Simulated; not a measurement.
Timings for SiNH2O: HF and r²SCAN

SiNH2O (SMILES [N][O].[SiH2]) has 5 atoms, and is taken here as neutral and with spin multiplicity 2. A run at the r²SCAN-D4/def2-SVP level (56 basis functions) took 3.0 s, on 1 thread of an Arm Neoverse V1. Every run below took under ten seconds.

Neighbour distances: N–O 1.18 Å, Si–H 1.47 to 1.48 Å. No bond of normal length joins NO and SiH2, which come within 2.23 Å. Single points, run with an electronic-structure code. Settings: unrestricted. Each run used 1 thread of an Arm Neoverse V1.

Method     Basis                    Energy (hartree)  Wall time  Notes
r²SCAN-D4  def2-SVP (56 functions)  −420.19594        3.0 s      no search from other starts
HF         STO-3G (21 functions)    −414.19768        1.0 s

No cost ratio is given, since the runs differ in settings. ⟨S²⟩ of the unrestricted determinant reaches 1.36, against 0.75 for a pure spin state.

The r²SCAN-D4/def2-SVP run was launched with:
    dft run input.yaml --threads 1 --pin off --max-ram 2610MiB --events-out events.jsonl --progress --plain --runs-dir runs

Each time is the wall time of a single run on a shared host, where other jobs can slow it. The times of the program are those of a development build of December 2026. Unless noted, its times include a search for a lower state from other starts. Results belong to these settings; their convergence is not shown here.
